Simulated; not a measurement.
Timings for C2H3FN2Te: BLYP, CCSD(T) and more

C2H3FN2Te has 9 atoms, and is taken here as neutral and with spin multiplicity 1. A run at the CCSD(T)/def2-TZVPP level (247 basis functions) finished in 4.0 min, on 4 threads of an AMD EPYC 7B13 (Zen 3). Every run below took under five minutes.

Neighbour distances include: C–Te 2.14 Å, C–F 1.30 Å, C–N 1.28 to 1.49 Å, C–C 1.85 Å. Single points, computed with an electronic-structure code. Settings: core potential. Hardware for each run: 4 threads of an AMD EPYC 7B13 (Zen 3).

Method      Basis                       Energy (hartree)  Correlation energy (hartree)  HOMO–LUMO gap (eV)  Dipole (D)  Wall time  Notes
BLYP-D4     def2-TZVPP (247 functions)  −555.34197        –                             3.43                –           1.9 s
revPBE-D4   def2-TZVPP (247 functions)  −555.43126        –                             3.52                –           1.8 s
B97M-V      def2-TZVPP (247 functions)  −555.37837        –                             3.92                –           6.5 s
r²SCAN-D4   def2-TZVPP (247 functions)  −555.40305        –                             3.92                2.47        4.1 s      also forces
HSE06-D4    def2-TZVPP (247 functions)  −555.13507        –                             4.63                –           3.1 s
PBE0-D4     def2-TZVPP (247 functions)  −555.15047        –                             5.39                –           2.8 s
r²SCAN0-D4  def2-TZVPP (247 functions)  −555.33287        –                             5.66                –           4.2 s
PBE-QIDH    def2-TZVPP (247 functions)  −554.93446        –                             –                   –           6.0 s      9 frozen orbitals
MP2         def2-mTZVP (140 functions)  −553.72825        −0.90119                      –                   –           1.5 s      14 frozen orbitals
RPA@PBE     def2-TZVPP (247 functions)  −554.85732        −2.06888                      –                   –           5.5 s      9 frozen orbitals
CCSD(T)     def2-TZVPP (247 functions)  −554.33270        −1.47186                      –                   –           4.0 min    9 frozen orbitals

At the same numerical settings on the same kind of machine, PBE-QIDH/def2-TZVPP took about 3.2 times as long as BLYP-D4/def2-TZVPP, RPA@PBE/def2-TZVPP about 3.0 times and CCSD(T)/def2-TZVPP about 130 times. No ratio to BLYP-D4/def2-TZVPP is drawn for r²SCAN-D4/def2-TZVPP or MP2/def2-mTZVP, since the runs differ in settings.

The CCSD(T)/def2-TZVPP run was launched with:
    dft run in.yaml --threads 4 --pin off --events-out ev --progress --plain --max-ram 10444MiB

Times are wall-clock times, each measured once on a shared host, where other jobs can slow it. The program was a development build of December 2026, and later builds may differ in speed. Unless noted, its times include a search for a lower state from other starts. Results belong to these settings; their convergence is not shown here.
